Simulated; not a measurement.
# What r²SCAN and CCSD(T) cost for LiAlBH3O2

LiAlBH3O2 (SMILES [Li][O]B[O][AlH2]) has 8 atoms, and is taken here as neutral and with spin multiplicity 1. A run at the CCSD(T)/def2-TZVP level (162 basis functions) needed 36 s, on 2 threads of an Arm Neoverse V1. Every run below took under a minute.

Neighbour distances include: Al–O 1.68 Å, B–O 1.32 to 1.38 Å, Li–O 1.63 Å, Al–H 1.59 Å. Single points, run with an electronic-structure code. Hardware for each run: 2 threads of an Arm Neoverse V1.

| Method | Basis | Energy (hartree) | Correlation energy (hartree) | HOMO–LUMO gap (eV) | Dipole (D) | Wall time | Notes |
| --- | --- | --- | --- | --- | --- | --- | --- |
| PBE0 | def2-TZVPD (204 functions) | −426.97933 | – | 5.36 | 7.18 | 6.0 s | also forces |
| CCSD(T) | def2-TZVP (162 functions) | −426.53069 | −0.73155 | – | – | 36 s | 8 frozen orbitals |

No ratio is drawn from the two times, since the runs differ in settings.

Another geometry was used too. Neighbour distances include: Al–O 1.64 Å, B–O 1.30 to 1.39 Å, Li–O 1.57 Å, Al–H 1.54 Å. Single point, run with an electronic-structure code. Settings: def2-SVP (84 functions); no search from other starts. r²SCAN-D4 took 1.5 s on 2 threads of an Arm Neoverse V1. Result: energy −426.88434 hartree.

The CCSD(T)/def2-TZVP run was launched with `dft run input.yaml --threads 2 --pin off --max-ram 4350MiB --events-out events.jsonl --progress --plain --runs-dir runs`.

Each time is the wall time of a single run on a host shared with other jobs, which makes it rough. The program was a development build of December 2026, and later builds may differ in speed. Unless noted, its times include a search for a lower state from other starts. Results belong to these settings; their convergence is not shown here.
